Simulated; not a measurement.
# Timings for GaSi2H4ClF: r²SCAN, CCSD(T) and more

GaSi2H4ClF (SMILES F[SiH]([SiH3])[Ga+][Cl]) has 9 atoms, and is taken here with a charge of +1 and with spin multiplicity 1. A run at the CCSD(T)/def2-SVP level (120 basis functions) needed 9.9 s, on 2 threads of an Intel Xeon Platinum 8375C (Ice Lake). Every run below took under a minute.

Neighbour distances include: Ga–Cl 2.10 Å, Ga–Si 2.55 Å, Si–Si 2.37 Å, Si–F 1.60 Å. Single points, run with an electronic-structure code. Hardware for each run: 2 threads of an Intel Xeon Platinum 8375C (Ice Lake).
- MP2 (def2-TZVPP, 261 functions; 25 frozen orbitals): 6.6 s; energy −3063.19796 hartree, correlation energy −0.86614 hartree
- CCSD(T) (def2-SVP, 120 functions; 25 frozen orbitals): 9.9 s; energy −3062.33917 hartree, correlation energy −0.75783 hartree

No ratio is drawn from the two times, since the runs differ in settings.

Another geometry was used too. Neighbour distances include: Ga–Cl 2.10 Å, Ga–Si 2.64 Å, Si–Si 2.42 Å, Si–F 1.63 Å. Single point, computed with an electronic-structure code. Settings: def2-SVP (120 functions); no search from other starts. r²SCAN-D4 took 1.9 s on 2 threads of an Intel Xeon Platinum 8375C (Ice Lake). Result: energy −3065.32035 hartree, HOMO–LUMO gap 4.39 eV.

The CCSD(T)/def2-SVP run was launched with `dft run input.yaml --threads 2 --pin off --max-ram 4350MiB --events-out events.jsonl --progress --plain --runs-dir runs`.

Each time is the wall time of a single run on a shared host, where other jobs can slow it. The program was a development build of December 2026, and later builds may differ in speed. Unless noted, its times include a search for a lower state from other starts. The results hold for the settings shown, and need not be converged.
